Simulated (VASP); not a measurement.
# Timings for Ag3GeI: PBE and HSE06

The system is a crystal of composition Ag3GeI. A run at the HSE06 level (5 atoms, 2×2×2 k mesh) needed 5.2 min in VASP, with 1 MPI rank on an Intel Xeon. Every run below took under ten minutes.

Cell: 5 atoms, space group R3, edges of 4.782 Å, angles of 90°, 21.87 Å³ per atom. Single points with forces and stress, computed with VASP 6.6.1. Settings: no spin polarisation.
- PBE (plane waves to 520 eV with PAW (Ag, Ge_d, I); 4×4×4 mesh): 32 s with 1 MPI rank on an Intel Xeon Platinum 8488C (Sapphire Rapids); no gap, pressure 9.2 GPa, largest force 1.149 eV/Å
- HSE06 (plane waves to 410 eV with PAW (Ag, Ge_d, I); 2×2×2 mesh): 5.2 min with 1 MPI rank on an Intel Xeon; no gap, pressure 10.0 GPa, largest force 1.620 eV/Å

No ratio is drawn from the two times, since the runs differ in hardware and settings. The forces show that the atoms are well away from equilibrium. The time of HSE06 includes a first step with PBE, which took 9.7 s.

Each step of the HSE06 run was launched with `mpirun -np 1 vasp_std > vasp.out`.

Times are wall-clock times, each measured once on a host shared with other jobs, which makes it rough. The 2×2×2 mesh is coarse, and a denser one would cost more. Results belong to these settings; their convergence is not shown here.
